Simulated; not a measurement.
# Timings for Ti4S5: PBE, MP2 and more

Ti4S5 has 9 atoms, and is taken here with a charge of −1 and with spin multiplicity 2. A run at the MP2/def2-SVPD level (271 basis functions) took 1.8 min, on 4 threads of an AMD EPYC 7B13 (Zen 3), building on an earlier run. Every run below took under five minutes.

Neighbour distances: Ti–Ti 2.30 to 3.28 Å, Ti–S 2.24 to 2.63 Å. Single points, run with an electronic-structure code. Settings: unrestricted; no search from other starts. Each run used 4 threads of an AMD EPYC 7B13 (Zen 3).
- PBE-D4 (def2-SVPD, 271 functions; started from an earlier run): 26 s; energy −5386.68860 hartree
- r²SCAN-D4 (def2-SVP, 214 functions; started from an earlier run): 97 s; energy −5388.10650 hartree
- HF (6-31G, 173 functions): 57 s; energy −5381.30824 hartree
- B3LYP-D4 (6-31G, 173 functions): 66 s; energy −5389.05588 hartree
- PBE0-D4 (def2-SVPD, 271 functions; started from an earlier run): 63 s; energy −5386.84940 hartree
- MP2 (def2-SVPD, 271 functions; 45 frozen orbitals; started from an earlier run): 1.8 min; energy −5382.47886 hartree, correlation energy −1.71956 hartree

With matching settings and hardware, B3LYP-D4/6-31G took about 1.2 times as long as HF/6-31G. No ratio to HF/6-31G is drawn for PBE0-D4/def2-SVPD or MP2/def2-SVPD, since the runs differ in settings. The highest filled level lies above zero in at least one run, where the extra charge is then held only by the finite basis. ⟨S²⟩ of the unrestricted determinant reaches 3.34, against 0.75 for a pure spin state.

The MP2/def2-SVPD run was launched with `dft run in.yaml --threads 4 --pin off --events-out ev --progress --plain --max-ram 6963MiB`.

Times are wall-clock times, each measured once on a host shared with other jobs, which makes it rough. The times of the program are those of a development build of December 2026. Results belong to these settings; their convergence is not shown here.
